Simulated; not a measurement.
What HF and r²SCAN cost for C4H11GeN

C4H11GeN (SMILES C=CC[N](C)[GeH3]) has 17 atoms, and is taken here as neutral and with spin multiplicity 1. A run at the r²SCAN-D4/def2-SVP level (157 basis functions) needed 2.2 s, on 4 threads of an Arm Neoverse V2. Every run below took under ten seconds.

Neighbour distances include: Ge–N 1.82 Å, C–N 1.45 Å, C–C 1.32 to 1.50 Å, Ge–H 1.49 to 1.51 Å. Single points, computed with an electronic-structure code. Hardware for each run: 4 threads of an Arm Neoverse V2.

Method     Basis                     Energy (hartree)  Wall time  Notes
r²SCAN-D4  def2-SVP (157 functions)  −2290.19538       2.2 s      no search from other starts
HF         STO-3G (54 functions)     −2261.49656       0.22 s

No ratio is drawn from the two times, since the runs differ in settings.

The r²SCAN-D4/def2-SVP run was launched with:
    dft run input.yaml --threads 4 --pin off --max-ram 7830MiB --events-out events.jsonl --progress --plain --runs-dir runs

Times are wall-clock times, each measured once on a host shared with other jobs, which makes it rough. The program was a development build of December 2026, and later builds may differ in speed. Unless noted, its times include a search for a lower state from other starts. The results hold for the settings shown, and need not be converged.
